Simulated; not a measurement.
# SnSi2H4F: results and run times by method

SnSi2H4F (SMILES F[SiH+][SiH2][SnH]) has 8 atoms, and is taken here with a charge of +1 and with spin multiplicity 1. A run at the r²SCAN-D4/def2-SVP level (96 basis functions) took 6.3 s, on 1 thread of an Arm Neoverse N1.

Neighbour distances include: Sn–Si 2.71 Å, Si–Si 2.43 Å, Si–F 1.60 Å, Sn–H 1.87 Å. Single points, computed with an electronic-structure code. Each run used 1 thread of an Arm Neoverse N1.
- r²SCAN-D4 (def2-SVP, 96 functions; no search from other starts; core potential): 6.3 s; energy −894.96521 hartree, HOMO–LUMO gap 2.41 eV
- HF (STO-3G, 54 functions): 1.3 s; energy −6634.64949 hartree

No cost ratio is given, since the runs differ in settings.

The r²SCAN-D4/def2-SVP run was launched with `dft run input.yaml --threads 1 --pin off --max-ram 2610MiB --events-out events.jsonl --progress --plain --runs-dir runs`.

Each time is the wall time of a single run on a shared host, where other jobs can slow it. The program was a development build of December 2026, and later builds may differ in speed. Unless noted, its times include a search for a lower state from other starts. Results belong to these settings; their convergence is not shown here.
